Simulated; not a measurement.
How long does CCSD(T) take for C3HClF?

C3HClF (SMILES F[C+]=C=CCl) has 6 atoms, and is taken here with a charge of +1 and with spin multiplicity 1. A run at the CCSD(T)/def2-TZVPP level (180 basis functions) needed 34 s, on 2 threads of an Intel Xeon 6975P-C (Granite Rapids). Every run below took under a minute.

Neighbour distances: C–Cl 1.63 Å, C–F 1.23 Å, C–C 1.21 to 1.36 Å, C–H 1.09 Å. Single points, run with an electronic-structure code. Settings: def2-TZVPP (180 functions). Each run used 2 threads of an Intel Xeon 6975P-C (Granite Rapids).

Method     Energy (hartree)  Correlation energy (hartree)  HOMO–LUMO gap (eV)  Wall time  Notes
PBE-D4     −674.21061        –                             –                   1.4 s
r²SCAN-D4  −674.48476        –                             –                   3.2 s
B3LYP-D4   −674.64244        –                             –                   2.1 s
PBE0-D4    −674.23710        –                             4.74                2.2 s
ωB97M-V    −674.53252        –                             –                   6.0 s
CCSD(T)    −673.72157        −0.92679                      –                   34 s       9 frozen orbitals

On like hardware and at like settings, r²SCAN-D4 took about 2.3 times as long as PBE-D4, ωB97M-V about 4.3 times and CCSD(T) about 24 times.

The CCSD(T) run was launched with:
    dft run in.yaml --threads 2 --pin off --events-out ev --progress --plain --max-ram 4352MiB

Each time is the wall time of a single run on a host shared with other jobs, which makes it rough. The times of the program are those of a development build of December 2026. Unless noted, its times include a search for a lower state from other starts. The results hold for the settings shown, and need not be converged.
